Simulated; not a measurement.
# Timings for CH4FLiSi: HF and r²SCAN

CH4FLiSi has 8 atoms, and is taken here as neutral and with spin multiplicity 1. A run at the r²SCAN-D4/def2-SVP level (75 basis functions) took 4.2 s, on 1 thread of an Intel Xeon at 2.5 GHz (Skylake/Cascade Lake). Every run below took under ten seconds.

Neighbour distances include: Si–C 1.76 Å, Li–Si 2.57 Å, Li–F 1.57 Å, Li–C 2.29 Å. No bond of normal length joins CH2FLiSi, H and H, which come within 0.80 Å. Single points, run with an electronic-structure code. Hardware for each run: 1 thread of an Intel Xeon at 2.5 GHz (Skylake/Cascade Lake).

| Method | Basis | Energy (hartree) | Wall time | Notes |
| --- | --- | --- | --- | --- |
| r²SCAN-D4 | def2-SVP (75 functions) | −436.99456 | 4.2 s | no search from other starts |
| HF | STO-3G (28 functions) | −430.59431 | 0.87 s |  |

No cost ratio is given, since the runs differ in settings.

The r²SCAN-D4/def2-SVP run was launched with `dft run input.yaml --threads 1 --pin off --max-ram 2610MiB --events-out events.jsonl --progress --plain --runs-dir runs`.

Each time is the wall time of a single run on a shared host, where other jobs can slow it. The program was a development build of December 2026, and later builds may differ in speed. Unless noted, its times include a search for a lower state from other starts. The results hold for the settings shown, and need not be converged.
